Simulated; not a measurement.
# The cost of calculations on Ge2SiNH5

Ge2SiNH5 (SMILES [SiH2-][N+]1=[GeH][GeH2]1) has 9 atoms, and is taken here as neutral and with spin multiplicity 1. A run at the r²SCAN-D4/def2-SVP level (121 basis functions) finished in 1.8 s, on 2 threads of an Intel Xeon 6975P-C (Granite Rapids). Every run below took under ten seconds.

Neighbour distances include: Ge–Ge 2.58 Å, Ge–N 1.90 to 2.19 Å, Si–N 1.62 Å, Ge–H 1.59 to 1.67 Å. Single points, run with an electronic-structure code. Each one ran with 2 threads of an Intel Xeon 6975P-C (Granite Rapids).
- r²SCAN-D4 (def2-SVP, 121 functions; no search from other starts): 1.8 s; energy −4500.46392 hartree, HOMO–LUMO gap 2.17 eV
- HF (STO-3G, 55 functions): 0.32 s; energy −4445.61034 hartree

No ratio is drawn from the two times, since the runs differ in settings.

The r²SCAN-D4/def2-SVP run was launched with `dft run input.yaml --threads 2 --pin off --max-ram 4350MiB --events-out events.jsonl --progress --plain --runs-dir runs`.

Each time is the wall time of a single run on a shared host, where other jobs can slow it. The program was a development build of December 2026, and later builds may differ in speed. Unless noted, its times include a search for a lower state from other starts. The results hold for the settings shown, and need not be converged.
